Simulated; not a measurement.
CH7BOSSi at 8 levels of theory: results, times and hardware

CH7BOSSi (SMILES [SiH3]BOCS) has 12 atoms, and is taken here as neutral and with spin multiplicity 1. A run at the CCSD(T)/def2-TZVPP level (275 basis functions) finished in 3.6 min, on 4 threads of an Arm Neoverse V1. Every run below took under five minutes.

Neighbour distances include: C–S 1.80 Å, B–Si 2.02 Å, C–O 1.41 Å, B–O 1.35 Å. Single points, run with an electronic-structure code. Each run used 4 threads of an Arm Neoverse V1.

Method     Basis                       Energy (hartree)  Correlation energy (hartree)  HOMO–LUMO gap (eV)  Dipole (D)  Wall time  Notes
PBE-D4     def2-TZVPP (275 functions)  −829.66301        –                             4.05                1.83        3.1 s      also forces
r²SCAN-D4  def2-TZVPP (275 functions)  −830.02624        –                             4.56                1.78        6.0 s      also forces
PBE0-D4    def2-TZVPP (275 functions)  −829.73797        –                             6.23                –           3.8 s
ωB97M-V    def2-TZVPP (275 functions)  −830.04925        –                             10.43               1.81        14 s       also forces
ωB97X-V    def2-TZVPP (275 functions)  −830.01424        –                             10.82               –           9.5 s
B2PLYP     def2-TZVPP (275 functions)  −829.79688        –                             –                   –           7.0 s      13 frozen orbitals
MP2        def2-QZVPP (521 functions)  −828.94464        −0.87120                      –                   –           28 s       13 frozen orbitals
CCSD(T)    def2-TZVPP (275 functions)  −828.95407        −0.90766                      –                   –           3.6 min    13 frozen orbitals

With matching settings and hardware, r²SCAN-D4/def2-TZVPP took about 2.0 times as long as PBE-D4/def2-TZVPP, and ωB97M-V/def2-TZVPP about 4.6 times. No ratio to PBE-D4/def2-TZVPP is drawn for the other higher levels, since the runs differ in settings.

The CCSD(T)/def2-TZVPP run was launched with:
    dft run in.yaml --threads 4 --pin off --events-out ev --progress --plain --max-ram 10444MiB

Each time is the wall time of a single run on a host shared with other jobs, which makes it rough. The times of the program are those of a development build of December 2026. Unless noted, its times include a search for a lower state from other starts. Results belong to these settings; their convergence is not shown here.
